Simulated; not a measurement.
# The cost of calculations on Sr27Zr2Ti25O81

The system is a periodic cell of composition Sr27Zr2Ti25O81. A run at the HSE06 level (135 atoms, 1×1×1 k mesh) finished in 64 s, on one NVIDIA GB200 GPU and 8 threads of an Arm Neoverse V2. Every run below took under five minutes.

Cell: 135 atoms, space group Cmmm, edges of 11.724 Å, angles of 90°, 11.94 Å³ per atom. Single point with forces, populations and analysis of states, run with an electronic-structure code. Settings: plane waves to 420 eV with PAW; a 1×1×1 k mesh; no spin polarisation. HSE06 took 64 s on one NVIDIA GB200 GPU and 8 threads of an Arm Neoverse V2. Result: gap 3.63 eV, largest force 0.170 eV/Å.

Starting cell: 135 atoms, space group P1, edges of 11.717 Å, angles of 90°, 11.92 Å³ per atom. Relaxation of the atoms and part of the cell, run with an electronic-structure code. Further output: populations. Settings: plane waves to 420 eV with PAW; a 1×1×1 shifted k mesh; no spin polarisation. PBEsol took 7.4 s on one NVIDIA GB200 GPU and 8 threads of an Arm Neoverse V2. Result: relaxed volume 11.94 Å³/atom, gap 2.77 eV.

The HSE06 run was launched with `dft run in.yaml --threads 8 --pin off --max-ram 118750MiB --runs-dir r --events-out ev --progress --plain --backend cuda --devices 0, --max-vram 170GiB`.

Each time is the wall time of a single run on a shared host, where other jobs can slow it. Other jobs may have used the GPU too. The program was a development build of December 2026, and later builds may differ in speed. Gaps are read on the k mesh, which can miss the band edges. The results hold for the settings shown, and need not be converged.
